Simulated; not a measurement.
# How long does HSE06 take for Mg7Cd9O16?

The system is a periodic cell of composition Mg7Cd9O16. A run at the HSE06+SOC level (128 atoms, 1×1×1 k mesh) took 11 min, on one NVIDIA GB200 GPU and 8 threads of an Arm Neoverse V2.

Cell: 128 atoms, space group P1, edges of 12.761 Å, angles of 60°, 11.48 Å³ per atom. Single point with forces, populations and analysis of states, run with an electronic-structure code. Settings: plane waves to 420 eV with PAW; a 1×1×1 k mesh; noncollinear spin. HSE06+SOC took 11 min on one NVIDIA GB200 GPU and 8 threads of an Arm Neoverse V2. Result: gap 2.06 eV, largest force 0.160 eV/Å.

Starting cell: 128 atoms, space group P1, edges of 12.674 Å, angles of 60°, 11.25 Å³ per atom. Relaxation of the atoms and part of the cell, computed with an electronic-structure code. Further output: populations. Settings: plane waves to 420 eV with PAW; a 1×1×1 shifted k mesh; no spin polarisation. PBEsol took 8.6 s on one NVIDIA GB200 GPU and 8 threads of an Arm Neoverse V2. Result: relaxed volume 11.48 Å³/atom, gap 1.78 eV.

The HSE06+SOC run was launched with `dft run in.yaml --threads 8 --pin off --max-ram 118750MiB --runs-dir r --events-out ev --progress --plain --backend cuda --devices 0, --max-vram 170GiB`.

Times are wall-clock times, each measured once on a shared host, where other jobs can slow it. Other jobs may have used the GPU too. The program was a development build of December 2026, and later builds may differ in speed. With spin, its times can include a search for a lower state. Gaps are read on the k mesh, which can miss the band edges. Results belong to these settings; their convergence is not shown here.
